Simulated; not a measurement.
# What PBE and HSE06 cost for Cu10Ga6As7

The system is an interface cell of composition Cu10Ga6As7. A run at the HSE06 level (23 atoms, 4×4×1 k mesh) needed 4.1 min, on 8 threads of an AMD EPYC 7R13 (Zen 3), building on an earlier run. Every run below took under five minutes.

Cell: 23 atoms, edges of 3.997, 3.997 and 25.606 Å, angles of 90°. Single points, computed with an electronic-structure code. Settings: plane waves to 420 eV with PAW; no spin polarisation. Each one ran with 8 threads of an AMD EPYC 7R13 (Zen 3).

| Method | k mesh | Gap (eV) | Wall time | Notes |
| --- | --- | --- | --- | --- |
| PBE | 8×8×1 | none | 17 s |  |
| HSE06 | 4×4×1 | none | 4.1 min | started from an earlier run; also fields on a grid |

No ratio is drawn from the two times, since the runs differ in settings.

The HSE06 run was launched with `dft run input.yaml --threads 8 --pin off --max-ram 23552MiB --backend cpu --events-out ev --progress --plain --runs-dir out`.

Times are wall-clock times, each measured once on a shared host, where other jobs can slow it. The program was a development build of December 2026, and later builds may differ in speed. The results hold for the settings shown, and need not be converged.
